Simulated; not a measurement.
# The cost of calculations on C3H4F3

C3H4F3 (SMILES F[CH+]CC(F)F) has 10 atoms, and is taken here with a charge of +1 and with spin multiplicity 1. A run at the r²SCAN-D4/def2-SVP level (104 basis functions) took 1.2 s, on 2 threads of an Intel Xeon Platinum 8488C (Sapphire Rapids). Every run below took under ten seconds.

Neighbour distances: C–F 1.26 to 1.32 Å, C–C 1.42 to 1.62 Å, C–H 1.09 to 1.10 Å. Single points, run with an electronic-structure code. Each one ran with 2 threads of an Intel Xeon Platinum 8488C (Sapphire Rapids).

| Method | Basis | Energy (hartree) | HOMO–LUMO gap (eV) | Wall time | Notes |
| --- | --- | --- | --- | --- | --- |
| r²SCAN-D4 | def2-SVP (104 functions) | −415.37640 | 3.22 | 1.2 s | no search from other starts |
| HF | STO-3G (34 functions) | −408.37135 | – | 0.20 s |  |

No ratio is drawn from the two times, since the runs differ in settings.

The r²SCAN-D4/def2-SVP run was launched with `dft run input.yaml --threads 2 --pin off --max-ram 4350MiB --events-out events.jsonl --progress --plain --runs-dir runs`.

Times are wall-clock times, each measured once on a shared host, where other jobs can slow it. The times of the program are those of a development build of December 2026. Unless noted, its times include a search for a lower state from other starts. Results belong to these settings; their convergence is not shown here.
